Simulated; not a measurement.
# C2H6NaSi: results and run times by method

C2H6NaSi (SMILES CC[SiH+][Na]) has 10 atoms, and is taken here with a charge of +1 and with spin multiplicity 1. A run at the r²SCAN-D4/def2-SVP level (91 basis functions) took 1.3 s, on 2 threads of an Intel Xeon at 2.7 GHz. Every run below took under ten seconds.

Neighbour distances include: Na–Si 2.97 Å, Si–C 1.90 Å, C–C 1.53 Å, Si–H 1.48 Å. Single points, computed with an electronic-structure code. Hardware for each run: 2 threads of an Intel Xeon at 2.7 GHz.
- r²SCAN-D4 (def2-SVP, 91 functions; no search from other starts): 1.3 s; energy −531.04291 hartree
- HF (STO-3G, 34 functions): 0.23 s; energy −523.66202 hartree

No ratio is drawn from the two times, since the runs differ in settings.

The r²SCAN-D4/def2-SVP run was launched with `dft run input.yaml --threads 2 --pin off --max-ram 4350MiB --events-out events.jsonl --progress --plain --runs-dir runs`.

Times are wall-clock times, each measured once on a host shared with other jobs, which makes it rough. The times of the program are those of a development build of December 2026. Unless noted, its times include a search for a lower state from other starts. The results hold for the settings shown, and need not be converged.
